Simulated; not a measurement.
How long does CCSD(T) take for GaGeNH5Cl?

GaGeNH5Cl (SMILES [NH2][Ga]([Cl])[GeH3]) has 9 atoms, and is taken here as neutral and with spin multiplicity 1. A run at the CCSD(T)/def2-SVP level (121 basis functions) needed 15 s, on 2 threads of an Intel Xeon 6975P-C (Granite Rapids).

Neighbour distances include: Ga–Ge 2.42 Å, Ga–Cl 2.17 Å, Ga–N 1.80 Å, Ge–H 1.54 Å. Single points, run with an electronic-structure code. Each one ran with 2 threads of an Intel Xeon 6975P-C (Granite Rapids).

Method   Basis                       Energy (hartree)  Correlation energy (hartree)  HOMO–LUMO gap (eV)  Dipole (D)  Wall time  Notes
PBE0     def2-TZVPD (236 functions)  −4519.21440       –                             6.57                2.64        12 s       also forces
MP2      def2-TZVPP (239 functions)  −4516.50072       −0.89221                      –                   –           8.1 s      24 frozen orbitals
CCSD(T)  def2-SVP (121 functions)    −4515.66555       −0.79691                      –                   –           15 s       24 frozen orbitals

No ratio to PBE0/def2-TZVPD is drawn for MP2/def2-TZVPP or CCSD(T)/def2-SVP, since the runs differ in settings.

Another geometry was used too. Neighbour distances include: Ga–Ge 2.42 Å, Ga–Cl 2.09 Å, Ga–N 1.83 Å, Ge–H 1.51 Å. Single point, computed with an electronic-structure code. Settings: def2-SVP (121 functions); no search from other starts. r²SCAN-D4 took 1.4 s on 2 threads of an Intel Xeon 6975P-C (Granite Rapids). Result: energy −4519.13528 hartree, HOMO–LUMO gap 4.81 eV.

The CCSD(T)/def2-SVP run was launched with:
    dft run input.yaml --threads 2 --pin off --max-ram 4350MiB --events-out events.jsonl --progress --plain --runs-dir runs

Each time is the wall time of a single run on a host shared with other jobs, which makes it rough. The program was a development build of December 2026, and later builds may differ in speed. Unless noted, its times include a search for a lower state from other starts. Results belong to these settings; their convergence is not shown here.
